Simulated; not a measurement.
# Timings for HfAlH3O4Cl2: PBE, CCSD(T) and more

HfAlH3O4Cl2 has 11 atoms, and is taken here as neutral and with spin multiplicity 1. A run at the CCSD(T)/def2-TZVPP level finished in 12 s, on one NVIDIA H100 GPU and 2 threads of an AMD EPYC 7R13 (Zen 3).

Neighbour distances include: Hf–Al 2.89 Å, Hf–O 1.90 to 2.09 Å, Al–Cl 2.11 Å, Al–O 1.77 to 1.92 Å. Single points, computed with an electronic-structure code. Settings: def2-TZVPP; core potential.

| Method | Energy (hartree) | Dipole (D) | Wall time | Hardware | Notes |
| --- | --- | --- | --- | --- | --- |
| LDA | −1507.96603 | 6.33 | 9.3 s | 8 threads, Intel Xeon at 2.5 GHz (Skylake/Cascade Lake) | also forces |
| PBE-D4 | −1513.43688 | 6.32 | 10 s | 8 threads, Intel Xeon at 2.5 GHz (Skylake/Cascade Lake) | also forces |
| B97M-V | −1513.85583 | 6.50 | 27 s | 8 threads, Intel Xeon at 2.5 GHz (Skylake/Cascade Lake) | also forces |
| r²SCAN-D4 | −1514.04105 | 6.51 | 18 s | 8 threads, Intel Xeon at 2.5 GHz (Skylake/Cascade Lake) | also forces |
| B3LYP-D4 | −1514.32123 | 6.51 | 20 s | 8 threads, Intel Xeon at 2.5 GHz (Skylake/Cascade Lake) | also forces |
| PBE0-D4 | −1513.49390 | 6.56 | 20 s | 8 threads, Intel Xeon at 2.5 GHz (Skylake/Cascade Lake) | also forces |
| ωB97M-V | −1514.02583 | 6.65 | 45 s | 8 threads, Intel Xeon at 2.5 GHz (Skylake/Cascade Lake) | also forces |
| PBE-QIDH | −1513.12137 | – | 34 s | 8 threads, Intel Xeon at 2.5 GHz (Skylake/Cascade Lake) |  |
| MP2 | −1512.02056 | – | 19 s | 8 threads, Intel Xeon at 2.5 GHz (Skylake/Cascade Lake) |  |
| CCSD(T) | −1512.11490 | – | 12 s | 1 × NVIDIA H100 + 2 threads, AMD EPYC 7R13 (Zen 3) |  |

At the same numerical settings on the same kind of machine, r²SCAN-D4 took about 1.7 times as long as PBE-D4, and ωB97M-V about 4.3 times. No ratio to PBE-D4 is drawn for PBE-QIDH, MP2 or CCSD(T), since the runs differ in hardware or settings.

The MP2 run was launched with `dft run input.yaml --threads 8 --pin off --max-ram 18432MiB --backend cpu --events-out ev --progress --plain --runs-dir out`.

Each time is the wall time of a single run on a shared host, where other jobs can slow it. Other jobs may have used the GPU too. The program was a development build of December 2026, and later builds may differ in speed. Unless noted, its times include a search for a lower state from other starts. Results belong to these settings; their convergence is not shown here.
